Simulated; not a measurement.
# Ru2Al3B at 2 levels of theory: results, times and hardware

The system is a crystal of composition Ru2Al3B. A relaxation of cell and atoms at the r²SCAN level (6 atoms, 10×8×10 k mesh) needed 8.2 min, on 1 thread of an Intel Xeon Platinum 8488C (Sapphire Rapids). Every run below took under ten minutes.

Starting cell: 6 atoms, space group Amm2, edges of 4.279, 4.279 and 4.553 Å, angles of 90°, 118° and 90°, 12.27 Å³ per atom. Relaxation of cell and atoms, run with an electronic-structure code. Further output: fields on a grid. Settings: plane waves to 500 eV with PAW; a 10×8×10 k mesh; no spin polarisation. r²SCAN took 8.2 min on 1 thread of an Intel Xeon Platinum 8488C (Sapphire Rapids). Result: relaxed volume 12.56 Å³/atom, no gap.

Starting cell: 6 atoms, space group Amm2, edges of 4.311, 4.311 and 4.574 Å, angles of 90°, 118.1° and 90°, 12.50 Å³ per atom. Relaxation of cell and atoms, computed with an electronic-structure code. Settings: plane waves to 420 eV with PAW; a 10×8×10 k mesh; no spin polarisation. PBE took 5.5 min on 1 thread of an Arm Neoverse V1. Result: relaxed volume 12.91 Å³/atom, no gap.

The r²SCAN run was launched with `dft run input.yaml --threads 1 --pin off --max-ram 2560MiB --backend cpu --events-out ev --progress --plain --runs-dir out`.

Each time is the wall time of a single run on a shared host, where other jobs can slow it. The program was a development build of December 2026, and later builds may differ in speed. The results hold for the settings shown, and need not be converged.
